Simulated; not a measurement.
# C3H7N at 9 levels of theory: results, times and hardware

C3H7N (SMILES C=CCN) has 11 atoms, and is taken here as neutral and with spin multiplicity 1. A run at the MP2/def2-QZVPP level (434 basis functions) took 19 s, on 4 threads of an Intel Xeon at 2.7 GHz. Every run below took under a minute.

Neighbour distances: C–N 1.45 Å, C–C 1.33 to 1.49 Å, N–H 1.01 Å, C–H 1.08 to 1.10 Å. Single points, computed with an electronic-structure code. Each run used 4 threads of an Intel Xeon at 2.7 GHz.

| Method | Basis | Energy (hartree) | Correlation energy (hartree) | Wall time | Notes |
| --- | --- | --- | --- | --- | --- |
| LDA | def2-TZVPP | −171.74501 | – | 1.1 s |  |
| PBE-D4 | def2-TZVPP | −173.09194 | – | 1.8 s |  |
| r²SCAN-D4 | def2-TZVPP | −173.21247 | – | 3.0 s |  |
| B3LYP-D4 | def2-TZVPP | −173.33884 | – | 1.8 s |  |
| PBE0-D4 | def2-SVP (91 functions) | −172.91718 | – | 0.78 s |  |
| ωB97M-V | def2-TZVPP | −173.23095 | – | 5.0 s |  |
| B2PLYP | def2-TZVPP | −173.16262 | – | 4.4 s | 4 frozen orbitals |
| MP2 | def2-QZVPP (434 functions) | −172.93738 | −0.76380 | 19 s | 4 frozen orbitals |
| CCSD(T) | def2-TZVPP | −172.95047 | −0.78519 | 50 s | 4 frozen orbitals |

With matching settings and hardware, ωB97M-V/def2-TZVPP took about 2.7 times as long as PBE-D4/def2-TZVPP, B2PLYP/def2-TZVPP about 2.4 times and CCSD(T)/def2-TZVPP about 27 times. No ratio to PBE-D4/def2-TZVPP is drawn for PBE0-D4/def2-SVP or MP2/def2-QZVPP, since the runs differ in settings.

Neighbour distances at the start: C–N 1.46 Å, C–C 1.34 to 1.50 Å, N–H 1.03 Å, C–H 1.10 to 1.12 Å. Geometry optimisations, computed with an electronic-structure code.

| Method | Basis | Energy (hartree) | Dipole (D) | Wall time | Hardware |
| --- | --- | --- | --- | --- | --- |
| PBE-D4 | def2-SVP (91 functions) | −172.89288 | 1.29 | 8.5 s | 4 threads, Intel Xeon at 2.7 GHz |
| r²SCAN-D4 | def2-TZVPP | −173.21234 | 1.25 | 32 s | 4 threads, Arm Neoverse V1 |
| B3LYP-D4 | def2-TZVPP | −173.33920 | 1.22 | 31 s | 4 threads, Arm Neoverse V1 |

No ratio to PBE-D4/def2-SVP is drawn for r²SCAN-D4/def2-TZVPP or B3LYP-D4/def2-TZVPP, since the runs differ in hardware and settings.

The MP2/def2-QZVPP run was launched with `dft run input.yaml --threads 4 --pin off --max-ram 10240MiB --backend cpu --events-out ev --progress --plain --runs-dir out`.

Each time is the wall time of a single run on a shared host, where other jobs can slow it. The program was a development build of December 2026, and later builds may differ in speed. Unless noted, its times include a search for a lower state from other starts. Results belong to these settings; their convergence is not shown here.
